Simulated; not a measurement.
Li63InS32 at 2 levels of theory: results, times and hardware

The system is a supercell of composition Li63InS32. A run at the HSE06 level (96 atoms, 1×1×1 shifted k mesh) needed 21 s, on one NVIDIA GB200 GPU and 8 threads of an Arm Neoverse V2. Every run below took under a minute.

Cell: 96 atoms, edges of 11.314 Å, angles of 90°, 15.09 Å³ per atom. Single point with forces, populations and analysis of states, computed with an electronic-structure code. Settings: plane waves to 420 eV with PAW; a 1×1×1 shifted k mesh; no spin polarisation; symmetry off. HSE06 took 21 s on one NVIDIA GB200 GPU and 8 threads of an Arm Neoverse V2. Result: gap 2.24 eV, largest force 0.082 eV/Å.

Starting cell: 96 atoms, edges of 11.314 Å, angles of 90°, 15.09 Å³ per atom. Its atoms' positions may differ from those above. Relaxation of the atoms, computed with an electronic-structure code. Further output: populations. Settings: plane waves to 420 eV with PAW; a 1×1×1 shifted k mesh; no spin polarisation; symmetry off. PBEsol took 4.0 s on one NVIDIA GB200 GPU and 8 threads of an Arm Neoverse V2. Result: gap 1.60 eV.

The HSE06 run was launched with:
    dft run in.yaml --threads 8 --pin off --max-ram 118750MiB --runs-dir r --events-out ev --progress --plain --backend cuda --devices 0, --max-vram 170GiB

Each time is the wall time of a single run on a shared host, where other jobs can slow it. Other jobs may have used the GPU too. The program was a development build of December 2026, and later builds may differ in speed. Gaps lie between the cell's highest filled and lowest empty level on the k mesh. The results hold for the settings shown, and need not be converged.
